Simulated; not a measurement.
# AlSi2PH6 at 2 levels of theory: results, times and hardware

AlSi2PH6 has 10 atoms, and is taken here as neutral and with spin multiplicity 1. A run at the r²SCAN-D4/def2-SVP level (102 basis functions) finished in 1.2 s, on 2 threads of an Intel Xeon 6975P-C (Granite Rapids).

Neighbour distances include: Si–P 2.24 to 2.47 Å, Al–P 2.67 Å, Al–Si 2.43 to 2.51 Å, P–H 1.41 Å. Single points, run with an electronic-structure code. Each one ran with 2 threads of an Intel Xeon 6975P-C (Granite Rapids).

| Method | Basis | Energy (hartree) | HOMO–LUMO gap (eV) | Wall time | Notes |
| --- | --- | --- | --- | --- | --- |
| r²SCAN-D4 | def2-SVP (102 functions) | −1165.82149 | 1.46 | 1.2 s | no search from other starts |
| HF | STO-3G (42 functions) | −1150.50102 | – | 0.14 s |  |

No cost ratio is given, since the runs differ in settings.

The r²SCAN-D4/def2-SVP run was launched with `dft run input.yaml --threads 2 --pin off --max-ram 4350MiB --events-out events.jsonl --progress --plain --runs-dir runs`.

Each time is the wall time of a single run on a host shared with other jobs, which makes it rough. The program was a development build of December 2026, and later builds may differ in speed. Unless noted, its times include a search for a lower state from other starts. Results belong to these settings; their convergence is not shown here.
